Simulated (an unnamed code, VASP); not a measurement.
# The cost of calculations on K2GeSe3

The system is a crystal of composition K2GeSe3. A relaxation of cell and atoms at the r²SCAN+rVV10 level (6 atoms, 6×6×6 k mesh) finished in 2.1 min in the unnamed code, on 2 threads of an AMD EPYC 7R13 (Zen 3).

Starting cell: 6 atoms, space group Immm, edges of 8.753 Å, angles of 150°, 145.7° and 46.2°, 31.40 Å³ per atom. Relaxation of cell and atoms, run with the unnamed code. Settings: plane waves to 500 eV with PAW; a 6×6×6 k mesh; no spin polarisation. r²SCAN+rVV10 took 2.1 min on 2 threads of an AMD EPYC 7R13 (Zen 3). Result: relaxed volume 31.03 Å³/atom, no gap.

The cell is the same as at the start above. Single point with forces and stress, computed with VASP 6.6.1. Settings: plane waves to 500 eV with PAW (Ge_d, K_sv, Se); a 6×6×6 k mesh; no spin polarisation; PBEsol. Result: no gap, pressure 0.0 GPa, largest force 0.008 eV/Å.

The r²SCAN+rVV10 run was launched with `dft run input.yaml --threads 2 --pin off --max-ram 29491MiB --backend cpu --events-out ev --progress --plain --runs-dir out`.

Times are wall-clock times, each measured once on a shared host, where other jobs can slow it. The times of the unnamed code are those of a development build of December 2026. Results belong to these settings; their convergence is not shown here.
